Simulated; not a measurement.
# The cost of calculations on C5H5BF3N

C5H5BF3N (SMILES NC1=C(C(F)(F)F)C=CB1) has 15 atoms, and is taken here as neutral and with spin multiplicity 1. A run at the r²SCAN-D4/def2-SVP level (165 basis functions) needed 11 s, on 2 threads of an AMD EPYC (Zen 3). Every run below took under a minute.

Neighbour distances include: C–F 1.34 to 1.36 Å, C–N 1.34 Å, C–C 1.36 to 1.48 Å, B–C 1.52 to 1.63 Å. Single points, run with an electronic-structure code. Each one ran with 2 threads of an AMD EPYC (Zen 3).
- r²SCAN-D4 (def2-SVP, 165 functions; no search from other starts): 11 s; energy −571.92612 hartree, HOMO–LUMO gap 1.30 eV
- HF (STO-3G, 55 functions): 1.3 s; energy −562.09848 hartree

No ratio is drawn from the two times, since the runs differ in settings.

The r²SCAN-D4/def2-SVP run was launched with `dft run input.yaml --threads 2 --pin off --max-ram 5220MiB --events-out events.jsonl --progress --plain --runs-dir runs`.

Times are wall-clock times, each measured once on a shared host, where other jobs can slow it. The program was a development build of December 2026, and later builds may differ in speed. Unless noted, its times include a search for a lower state from other starts. Results belong to these settings; their convergence is not shown here.
